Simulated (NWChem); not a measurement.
# ZnSiH3O at 3 levels of theory: results, times and hardware

ZnSiH3O (SMILES [SiH3][O][Zn]) has 6 atoms, and is taken here as neutral and with spin multiplicity 2. A run at the B3LYP/6-31G* level (79 basis functions) needed 51 s in NWChem, on 1 thread of an Intel Xeon Platinum 8488C (Sapphire Rapids).

Neighbour distances: Zn–O 1.81 Å, Si–O 1.62 Å, Si–H 1.49 Å. Single points with forces, computed with NWChem 7.3.0. Settings: unrestricted.
- HF (3-21G, 55 functions): 6.0 s on 1 thread of an Intel Xeon Platinum 8488C (Sapphire Rapids); energy −2132.60678 hartree, dipole 2.63 D
- B3LYP (6-31G*, 79 functions; Cartesian functions): 51 s on 1 thread of an Intel Xeon Platinum 8488C (Sapphire Rapids); energy −2145.64659 hartree, dipole 2.49 D
- PBE0 (def2-SVP, 78 functions): 32 s on 1 thread of an Intel Xeon 6975P-C (Granite Rapids); energy −2145.05874 hartree, dipole 3.17 D

No ratio to HF/3-21G is drawn for B3LYP/6-31G* or PBE0/def2-SVP, since the runs differ in hardware or settings.

The B3LYP/6-31G* run was launched with `nwchem h3osizn.nw > h3osizn.out`.

Each time is the wall time of a single run on a host shared with other jobs, which makes it rough. Results belong to these settings; their convergence is not shown here.
